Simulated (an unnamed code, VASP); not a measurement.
How long does HSE06 take for Sn3Bi?

The system is a crystal of composition Sn3Bi. A run at the HSE06 level (4 atoms, 6×6×6 k mesh) needed 18 min in the unnamed code, on 2 threads of an Arm Neoverse V1.

Cell: 4 atoms, space group Pm-3m, edges of 4.883 Å, angles of 90°, 29.11 Å³ per atom. Single points with forces and stress, run with the unnamed code. Settings: no spin polarisation.

Method  Basis        k mesh    Gap (eV)  Pressure (GPa)  Wall time  Hardware                                             Notes
PBE     PAW, 420 eV  12×12×12  none      0.2             18 s       1 thread, Arm Neoverse V1
r²SCAN  PAW, 500 eV  10×10×10  none      −1.0            93 s       1 thread, Intel Xeon Platinum 8259CL (Cascade Lake)  also bands on a path, DOS, Bader charges, populations and fields on a grid
HSE06   PAW, 420 eV  6×6×6     none      −1.1            18 min     2 threads, Arm Neoverse V1                           also bands on a path, DOS, populations and fields on a grid

No ratio to PBE is drawn for r²SCAN or HSE06, since the runs differ in hardware and settings.

Starting cell: 4 atoms, space group Pm-3m, edges of 4.893 Å, angles of 90°, 29.28 Å³ per atom. Relaxations of cell and atoms, computed with VASP 6.6.1. Settings: no spin polarisation.

Method  Basis                     k mesh    Relaxed volume (Å³/atom)  Gap (eV)
LDA     PAW (Bi_d, Sn_d), 500 eV  9×9×9     27.00                     none
r²SCAN  PAW (Bi_d, Sn_d), 600 eV  10×10×10  28.52                     none

The HSE06 run was launched with:
    dft run input.yaml --threads 2 --pin off --max-ram 5120MiB --backend cpu --events-out ev --progress --plain --runs-dir out

Each time is the wall time of a single run on a shared host, where other jobs can slow it. The times of the unnamed code are those of a development build of December 2026. Results belong to these settings; their convergence is not shown here.
